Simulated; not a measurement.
# Timings for C4H4BClO: r²SCAN, CCSD(T) and more

C4H4BClO (SMILES OC1=CC=CB1Cl) has 11 atoms, and is taken here as neutral and with spin multiplicity 1. A run at the CCSD(T)/def2-SVP level (122 basis functions) took 38 s, on 2 threads of an AMD EPYC 7R43 (Zen 3). Every run below took under a minute.

Neighbour distances include: B–Cl 1.76 Å, C–O 1.35 Å, C–C 1.36 to 1.49 Å, B–C 1.54 to 1.62 Å. Single points, computed with an electronic-structure code. Each run used 2 threads of an AMD EPYC 7R43 (Zen 3).
- MP2 (def2-TZVPP, 284 functions; 11 frozen orbitals): 20 s; energy −714.08734 hartree, correlation energy −1.13784 hartree
- CCSD(T) (def2-SVP, 122 functions; 11 frozen orbitals): 38 s; energy −713.49916 hartree, correlation energy −0.99183 hartree

No cost ratio is given, since the runs differ in settings.

Another geometry was used too. Neighbour distances include: B–Cl 1.69 Å, C–O 1.36 Å, C–C 1.34 to 1.47 Å, B–C 1.55 to 1.60 Å. Single point, computed with an electronic-structure code. Settings: def2-SVP (122 functions); no search from other starts. r²SCAN-D4 took 4.5 s on 2 threads of an AMD EPYC 7R43 (Zen 3). Result: energy −714.59355 hartree, HOMO–LUMO gap 1.54 eV.

The CCSD(T)/def2-SVP run was launched with `dft run input.yaml --threads 2 --pin off --max-ram 5220MiB --events-out events.jsonl --progress --plain --runs-dir runs`.

Each time is the wall time of a single run on a shared host, where other jobs can slow it. The times of the program are those of a development build of December 2026. Unless noted, its times include a search for a lower state from other starts. Results belong to these settings; their convergence is not shown here.
